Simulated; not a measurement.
# The cost of calculations on CH2FS

CH2FS (SMILES C#[S+].F) has 5 atoms, and is taken here with a charge of +1 and with spin multiplicity 1. A run at the r²SCAN-D4/def2-SVP level (56 basis functions) needed 0.49 s, on 2 threads of an Intel Xeon at 2.7 GHz. Every run below took under ten seconds.

Neighbour distances: C–S 1.48 Å, F–H 0.94 Å, C–H 1.07 Å. No bond of normal length joins CHS and HF, which come within 2.54 Å. Single points, run with an electronic-structure code. Each run used 2 threads of an Intel Xeon at 2.7 GHz.

| Method | Basis | Energy (hartree) | Wall time | Notes |
| --- | --- | --- | --- | --- |
| r²SCAN-D4 | def2-SVP (56 functions) | −536.64026 | 0.49 s | no search from other starts |
| HF | STO-3G (21 functions) | −529.44121 | 0.12 s |  |

No cost ratio is given, since the runs differ in settings.

The r²SCAN-D4/def2-SVP run was launched with `dft run input.yaml --threads 2 --pin off --max-ram 4350MiB --events-out events.jsonl --progress --plain --runs-dir runs`.

Each time is the wall time of a single run on a host shared with other jobs, which makes it rough. The times of the program are those of a development build of December 2026. Unless noted, its times include a search for a lower state from other starts. Results belong to these settings; their convergence is not shown here.
